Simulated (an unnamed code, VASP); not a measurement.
SrCaI4 at 5 levels of theory: results, times and hardware

The system is a crystal of composition SrCaI4. A run at the HSE06 level (6 atoms, 2×4×2 k mesh) finished in 2.1 min in the unnamed code, on 4 threads of an Arm Neoverse V1.

Cell: 6 atoms, space group P2/m, edges of 6.970, 4.595 and 8.001 Å, angles of 90°, 90.2° and 90°, 42.70 Å³ per atom. Single points with forces, stress and bands on a path, computed with the unnamed code. Settings: no spin polarisation. Hardware for each run: 4 threads of an Arm Neoverse V1.

Method  Basis        k mesh  Gap (eV)  Pressure (GPa)  Largest force (eV/Å)  Wall time  Notes
PBE     PAW, 420 eV  4×6×4   3.49      0.9             0.006                 16 s
r²SCAN  PAW, 500 eV  4×6×4   3.95      0.6             0.012                 27 s       also fields on a grid
HSE06   PAW, 420 eV  2×4×2   4.51      0.7             0.061                 2.1 min
PBE0    PAW, 420 eV  2×4×2   5.21      0.7             0.060                 2.1 min

No ratio to PBE is drawn for r²SCAN, HSE06 or PBE0, since the runs differ in settings.

Starting cell: 6 atoms, space group P2/m, edges of 7.083, 4.572 and 7.944 Å, angles of 90°, 90.1° and 90°, 42.87 Å³ per atom. Relaxation of cell and atoms, run with VASP 6.6.1. Settings: plane waves to 550 eV with PAW (Ca_sv, I, Sr_sv); a 4×6×4 k mesh; no spin polarisation; r²SCAN+rVV10 with 1 MPI rank on an Intel Xeon (Emerald Rapids). Result: relaxed volume 42.94 Å³/atom, gap 3.89 eV.

r²SCAN+rVV10 includes a first relaxation with PBE.

The HSE06 run was launched with:
    dft run input.yaml --threads 4 --pin off --max-ram 5529MiB --backend cpu --events-out ev --progress --plain --runs-dir out

Each time is the wall time of a single run on a shared host, where other jobs can slow it. The times of the unnamed code are those of a development build of December 2026. Gaps are read on the k mesh, which can miss the band edges. Results belong to these settings; their convergence is not shown here.
